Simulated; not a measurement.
How long does r²SCAN take for K5Sb4?

The system is a crystal of composition K5Sb4. A relaxation of cell and atoms at the r²SCAN level (9 atoms, 8×8×4 k mesh) took 9.6 min, on 1 thread of a virtual AMD Turin (Zen 5).

Starting cell: 9 atoms, space group C2/m, edges of 6.801, 6.801 and 11.351 Å, angles of 109.8°, 109.8° and 47.6°, 40.02 Å³ per atom. Relaxations of cell and atoms, run with an electronic-structure code. Settings: an 8×8×4 k mesh; no spin polarisation.

Method      Basis        Relaxed volume (Å³/atom)  Gap (eV)  Wall time  Hardware                             Notes
PBE-D3(BJ)  PAW, 420 eV  38.16                     none      11 min     1 thread, Arm Neoverse V1
r²SCAN      PAW, 500 eV  39.87                     none      9.6 min    1 thread, virtual AMD Turin (Zen 5)  also fields on a grid

No ratio is drawn from the two times, since the runs differ in hardware and settings.

The r²SCAN run was launched with:
    dft run input.yaml --threads 1 --pin off --max-ram 3072MiB --backend cpu --events-out ev --progress --plain --runs-dir out

Times are wall-clock times, each measured once on a shared host, where other jobs can slow it. The times of the program are those of a development build of December 2026. Results belong to these settings; their convergence is not shown here.
